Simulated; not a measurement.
Timings for CBF2: r²SCAN and CCSD(T)

CBF2 (SMILES [B+]=C(F)F) has 4 atoms, and is taken here with a charge of +1 and with spin multiplicity 3, which need not be its ground state. A run at the CCSD(T)/def2-TZVPP level (124 basis functions) took 27 s, on 1 thread of an Intel Xeon 6975P-C (Granite Rapids). Every run below took under a minute.

Neighbour distances: C–F 1.28 Å, B–C 1.51 Å. Single point, run with an electronic-structure code. Settings: def2-TZVPP (124 functions); unrestricted. CCSD(T) (4 frozen orbitals) took 27 s on 1 thread of an Intel Xeon 6975P-C (Granite Rapids). Result: energy −261.77477 hartree, correlation energy −0.69502 hartree.

Another geometry was used too. Neighbour distances: C–F 1.28 Å, B–C 1.48 Å. Single point, computed with an electronic-structure code. Settings: def2-SVP (56 functions); unrestricted; no search from other starts. r²SCAN-D4 took 1.1 s on 1 thread of an Intel Xeon 6975P-C (Granite Rapids). Result: energy −261.79613 hartree.

The CCSD(T)/def2-TZVPP run was launched with:
    dft run input.yaml --threads 1 --pin off --max-ram 2610MiB --events-out events.jsonl --progress --plain --runs-dir runs

Times are wall-clock times, each measured once on a shared host, where other jobs can slow it. The times of the program are those of a development build of December 2026. Unless noted, its times include a search for a lower state from other starts. Results belong to these settings; their convergence is not shown here.
